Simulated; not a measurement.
The cost of calculations on CH4GaN

CH4GaN has 7 atoms, and is taken here with a charge of −1 and with spin multiplicity 2. A run at the B3LYP/cc-pVTZ level (159 basis functions) needed 6.5 s, on 2 threads of an AMD EPYC 7B13 (Zen 3).

Neighbour distances: Ga–N 1.87 Å, C–N 1.45 Å, N–H 1.01 Å, C–H 1.10 Å. Single points with forces, run with an electronic-structure code. Settings: unrestricted. Each run used 2 threads of an AMD EPYC 7B13 (Zen 3).

Method          Basis                      Energy (hartree)  Wall time
B3LYP           cc-pVTZ (159 functions)    −2020.23483       6.5 s
r²SCANh-D3(BJ)  def2-TZVP (134 functions)  −2020.05751       11 s

No ratio is drawn from the two times, since the runs differ in settings.

The B3LYP/cc-pVTZ run was launched with:
    dft run in.yaml --threads 2 --pin off --events-out ev --progress --plain --max-ram 4352MiB

Each time is the wall time of a single run on a host shared with other jobs, which makes it rough. The program was a development build of December 2026, and later builds may differ in speed. Unless noted, its times include a search for a lower state from other starts. The results hold for the settings shown, and need not be converged.
